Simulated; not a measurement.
# What HF and r²SCAN cost for C2H5GeO

C2H5GeO (SMILES [CH3][Ge]1[CH2][O]1) has 9 atoms, and is taken here as neutral and with spin multiplicity 2. A run at the r²SCAN-D4/def2-SVP level (99 basis functions) needed 7.9 s, on 2 threads of an Intel Xeon at 2.5 GHz (Skylake/Cascade Lake). Every run below took under ten seconds.

Neighbour distances: Ge–O 1.97 Å, Ge–C 2.05 to 2.17 Å, C–O 1.32 Å, C–H 1.09 Å. Single points, run with an electronic-structure code. Settings: unrestricted. Each run used 2 threads of an Intel Xeon at 2.5 GHz (Skylake/Cascade Lake).

| Method | Basis | Energy (hartree) | Wall time | Notes |
| --- | --- | --- | --- | --- |
| r²SCAN-D4 | def2-SVP (99 functions) | −2230.91080 | 7.9 s | no search from other starts |
| HF | STO-3G (38 functions) | −2203.23276 | 2.5 s |  |

No ratio is drawn from the two times, since the runs differ in settings. A busy host probably lengthened the run of HF/STO-3G.

The r²SCAN-D4/def2-SVP run was launched with `dft run input.yaml --threads 2 --pin off --max-ram 4350MiB --events-out events.jsonl --progress --plain --runs-dir runs`.

Times are wall-clock times, each measured once on a shared host, where other jobs can slow it. The program was a development build of December 2026, and later builds may differ in speed. Unless noted, its times include a search for a lower state from other starts. Results belong to these settings; their convergence is not shown here.
